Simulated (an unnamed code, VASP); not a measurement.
# RbAsTe3 at 2 levels of theory: results, times and hardware

The system is a crystal of composition RbAsTe3. A relaxation of cell and atoms at the r²SCAN+rVV10 level (10 atoms, 4×4×4 k mesh) needed 2.7 min in the unnamed code, on 4 threads of an Arm Neoverse V2.

Starting cell: 10 atoms, space group P2_1/m, edges of 8.776, 5.678 and 7.112 Å, angles of 90°, 105.4° and 90°, 34.17 Å³ per atom. Relaxation of cell and atoms, run with the unnamed code. Settings: plane waves to 500 eV with PAW; a 4×4×4 k mesh; no spin polarisation. r²SCAN+rVV10 took 2.7 min on 4 threads of an Arm Neoverse V2. Result: relaxed volume 35.09 Å³/atom, gap 0.40 eV.

The cell is the same as at the start above. Single point with forces, stress and fields on a grid, run with VASP 6.6.1. Settings: plane waves to 500 eV with PAW (As, Rb_sv, Te); a 4×4×2 k mesh; no spin polarisation; PBEsol with 1 MPI rank on an Intel Xeon 6975P-C (Granite Rapids). Result: gap 0.35 eV, pressure 0.1 GPa, largest force 0.038 eV/Å.

The r²SCAN+rVV10 run was launched with `dft run input.yaml --threads 4 --pin off --max-ram 4608MiB --backend cpu --events-out ev --progress --plain --runs-dir out`.

Each time is the wall time of a single run on a host shared with other jobs, which makes it rough. The times of the unnamed code are those of a development build of December 2026. Gaps are read on the k mesh, which can miss the band edges. The results hold for the settings shown, and need not be converged.
